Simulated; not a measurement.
What PBE and CCSDT(Q) cost for P2H3

P2H3 has 5 atoms, and is taken here with a charge of +1 and with spin multiplicity 3, which need not be its ground state. A run at the CCSDT(Q)/cc-pVDZ level (51 basis functions) took 2.4 min, on 1 thread of an Intel Xeon at 2.5 GHz.

Neighbour distances: P–P 2.17 Å, P–H 1.42 Å. Single points, computed with an electronic-structure code. Each run used 1 thread of an Intel Xeon at 2.5 GHz.

Method               Basis                   Energy (hartree)  Correlation energy (hartree)  Wall time  Notes
PBE                  cc-pVDZ (51 functions)  −683.79439        –                             2.8 s      unrestricted
r²SCAN               cc-pVDZ (51 functions)  −684.06198        –                             7.5 s      unrestricted; also forces
HF                   cc-pVDZ (51 functions)  −682.88005        –                             4.1 s      unrestricted
B3LYP                cc-pVDZ (51 functions)  −684.15333        –                             3.7 s      unrestricted
r²SCAN0              cc-pVDZ (51 functions)  −684.05328        –                             8.5 s      unrestricted
ωB97X-V              cc-pVDZ (51 functions)  −683.99763        –                             16 s       unrestricted
B2PLYP               cc-pVDZ (51 functions)  −683.84498        –                             5.5 s      10 frozen orbitals; unrestricted
MP2                  6-31G* (44 functions)   −683.02468        −0.19829                      3.4 s      no frozen orbitals; restricted open-shell
RPA@PBE              cc-pVDZ (51 functions)  −683.26108        −0.40679                      3.4 s      10 frozen orbitals; unrestricted
FIC-NEVPT4(SD)(6,5)  STO-3G (21 functions)   −675.41377        –                             0.99 s     frozen core; restricted open-shell; no search from other starts
CCSD(T)              cc-pVDZ (51 functions)  −683.13066        −0.25060                      21 s       10 frozen orbitals; unrestricted; also forces
CCSDT(Q)             cc-pVDZ (51 functions)  −683.13265        −0.25259                      2.4 min    10 frozen orbitals; unrestricted

No ratio to PBE/cc-pVDZ is drawn for the higher levels, because of different settings or searches for a lower state. CCSDT(Q)/cc-pVDZ lies 1.99 millihartree below CCSD(T)/cc-pVDZ. A busy host probably lengthened the runs of HF/cc-pVDZ and MP2/6-31G*.

The CCSDT(Q)/cc-pVDZ run was launched with:
    dft run in.yaml --threads 1 --pin off --events-out ev --progress --plain --max-ram 2393MiB

Times are wall-clock times, each measured once on a shared host, where other jobs can slow it. The program was a development build of December 2026, and later builds may differ in speed. Unless noted, its times include a search for a lower state from other starts. Results belong to these settings; their convergence is not shown here.
